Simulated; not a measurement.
# How long does ωB97M-V take for GeHSClF?

GeHSClF has 5 atoms, and is taken here with a charge of +1 and with spin multiplicity 1. A run at the ωB97M-V/cc-pVDZ level (82 basis functions) took 3.3 s, on 2 threads of an AMD EPYC 7R13 (Zen 3). Every run below took under ten seconds.

Neighbour distances: Ge–Cl 2.16 Å, Ge–S 2.23 Å, Ge–F 1.74 Å, S–H 1.34 Å. Single points with forces, computed with an electronic-structure code. Each one ran with 2 threads of an AMD EPYC 7R13 (Zen 3).

| Method | Basis | Energy (hartree) | Wall time | Notes |
| --- | --- | --- | --- | --- |
| RPBE | def2-SVP (87 functions) | −3034.78037 | 2.1 s |  |
| ωB97M-V | cc-pVDZ (82 functions) | −3035.36825 | 3.3 s | no search from other starts; density fitting |

No ratio is drawn from the two times, since the runs differ in settings.

The ωB97M-V/cc-pVDZ run was launched with `dft run in.yaml --threads 2 --pin off --events-out ev --progress --plain --max-ram 22528MiB --backend cpu`.

Each time is the wall time of a single run on a shared host, where other jobs can slow it. The program was a development build of December 2026, and later builds may differ in speed. Unless noted, its times include a search for a lower state from other starts. The results hold for the settings shown, and need not be converged.
